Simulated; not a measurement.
How long does CCSD(T) take for C5H9NS2?

C5H9NS2 (SMILES CC(=S)CC=C(N)S) has 17 atoms, and is taken here as neutral and with spin multiplicity 1. A run at the CCSD(T)/def2-SVP level (165 basis functions) took 2.8 min, on 2 threads of an Arm Neoverse V1. Every run below took under five minutes.

Neighbour distances include: C–S 1.63 to 1.77 Å, C–N 1.37 Å, C–C 1.35 to 1.51 Å, S–H 1.35 Å. Single points, computed with an electronic-structure code. Each run used 2 threads of an Arm Neoverse V1.

Method   Basis                       Energy (hartree)  Correlation energy (hartree)  Wall time  Notes
MP2      def2-TZVPP (396 functions)  −1045.55823       −1.39162                      52 s       16 frozen orbitals
CCSD(T)  def2-SVP (165 functions)    −1044.85104       −1.23812                      2.8 min    16 frozen orbitals

No cost ratio is given, since the runs differ in settings.

Another geometry was used too. Neighbour distances include: C–S 1.62 to 1.78 Å, C–N 1.39 Å, C–C 1.33 to 1.50 Å, S–H 1.33 Å. Single point, computed with an electronic-structure code. Settings: def2-SVP (165 functions); no search from other starts. r²SCAN-D4 took 6.0 s on 2 threads of an Arm Neoverse V1. Result: energy −1046.41955 hartree, HOMO–LUMO gap 2.52 eV.

The CCSD(T)/def2-SVP run was launched with:
    dft run input.yaml --threads 2 --pin off --max-ram 5220MiB --events-out events.jsonl --progress --plain --runs-dir runs

Times are wall-clock times, each measured once on a host shared with other jobs, which makes it rough. The times of the program are those of a development build of December 2026. Unless noted, its times include a search for a lower state from other starts. Results belong to these settings; their convergence is not shown here.
